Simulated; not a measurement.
# Ru27CH4O: results and run times by method

The system is a slab of composition Ru27CH4O. A run at the r²SCAN+rVV10 level (33 atoms, 3×3×1 k mesh) finished in 71 s, on 8 threads of an Intel Xeon 6975P-C (Granite Rapids). Every run below took under five minutes.

Cell: 33 atoms, edges of 8.100, 8.100 and 20.777 Å, angles of 90°, 90° and 60°. Single points with forces, computed with an electronic-structure code. Settings: a 3×3×1 k mesh; no spin polarisation. Each run used 8 threads of an Intel Xeon 6975P-C (Granite Rapids).
- PBE-D3(BJ) (plane waves to 420 eV with PAW): 13 s; no gap, largest force 0.884 eV/Å
- revPBE-D3(BJ) (plane waves to 420 eV with PAW): 16 s; no gap, largest force 0.893 eV/Å
- r²SCAN+rVV10 (plane waves to 500 eV with PAW): 71 s; no gap, largest force 0.992 eV/Å

No ratio to PBE-D3(BJ) is drawn for r²SCAN+rVV10, since the runs differ in settings. The forces show that the atoms are well away from equilibrium.

The r²SCAN+rVV10 run was launched with `dft run input.yaml --threads 8 --pin off --max-ram 15360MiB --backend cpu --events-out ev --progress --plain --runs-dir out`.

Times are wall-clock times, each measured once on a host shared with other jobs, which makes it rough. The times of the program are those of a development build of December 2026. Results belong to these settings; their convergence is not shown here.
